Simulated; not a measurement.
How long does CCSD(T) take for C4H11GeN?

C4H11GeN (SMILES NC1CC[CH]1[GeH3]) has 17 atoms, and is taken here as neutral and with spin multiplicity 1. A run at the CCSD(T)/def2-SVP level (157 basis functions) took 2.2 min, on 2 threads of an AMD EPYC (Zen 3).

Neighbour distances include: Ge–C 1.98 Å, C–N 1.45 Å, C–C 1.55 to 1.56 Å, Ge–H 1.54 to 1.55 Å. Single points, run with an electronic-structure code. Hardware for each run: 2 threads of an AMD EPYC (Zen 3).

Method   Basis                       Energy (hartree)  Correlation energy (hartree)  Wall time  Notes
MP2      def2-TZVPP (357 functions)  −2288.89013       −1.16584                      44 s       14 frozen orbitals
CCSD(T)  def2-SVP (157 functions)    −2288.29574       −1.06694                      2.2 min    14 frozen orbitals

No cost ratio is given, since the runs differ in settings.

Another geometry was used too. Neighbour distances include: Ge–C 1.97 Å, C–N 1.44 Å, C–C 1.53 to 1.55 Å, Ge–H 1.49 to 1.50 Å. Single point, run with an electronic-structure code. Settings: def2-SVP (157 functions); no search from other starts. r²SCAN-D4 took 6.0 s on 2 threads of an AMD EPYC (Zen 3). Result: energy −2290.20267 hartree, HOMO–LUMO gap 6.21 eV.

The CCSD(T)/def2-SVP run was launched with:
    dft run input.yaml --threads 2 --pin off --max-ram 5220MiB --events-out events.jsonl --progress --plain --runs-dir runs

Times are wall-clock times, each measured once on a host shared with other jobs, which makes it rough. The program was a development build of December 2026, and later builds may differ in speed. Unless noted, its times include a search for a lower state from other starts. Results belong to these settings; their convergence is not shown here.
